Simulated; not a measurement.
# BSiN2H3: results and run times by method

BSiN2H3 (SMILES N=[Si]1BN1) has 7 atoms, and is taken here as neutral and with spin multiplicity 1. A run at the r²SCAN-D4/def2-SVP level (75 basis functions) finished in 4.5 s, on 1 thread of an Intel Xeon at 2.5 GHz (Skylake/Cascade Lake).

Neighbour distances include: Si–N 1.61 to 1.82 Å, B–Si 1.89 Å, B–N 1.38 Å, N–H 1.01 Å. Single points, computed with an electronic-structure code. Each one ran with 1 thread of an Intel Xeon at 2.5 GHz (Skylake/Cascade Lake).
- r²SCAN-D4 (def2-SVP, 75 functions; no search from other starts): 4.5 s; energy −425.32001 hartree
- HF (STO-3G, 27 functions): 0.79 s; energy −419.08548 hartree

No cost ratio is given, since the runs differ in settings. A busy host probably lengthened the run of r²SCAN-D4/def2-SVP.

The r²SCAN-D4/def2-SVP run was launched with `dft run input.yaml --threads 1 --pin off --max-ram 2610MiB --events-out events.jsonl --progress --plain --runs-dir runs`.

Times are wall-clock times, each measured once on a host shared with other jobs, which makes it rough. The program was a development build of December 2026, and later builds may differ in speed. Unless noted, its times include a search for a lower state from other starts. The results hold for the settings shown, and need not be converged.
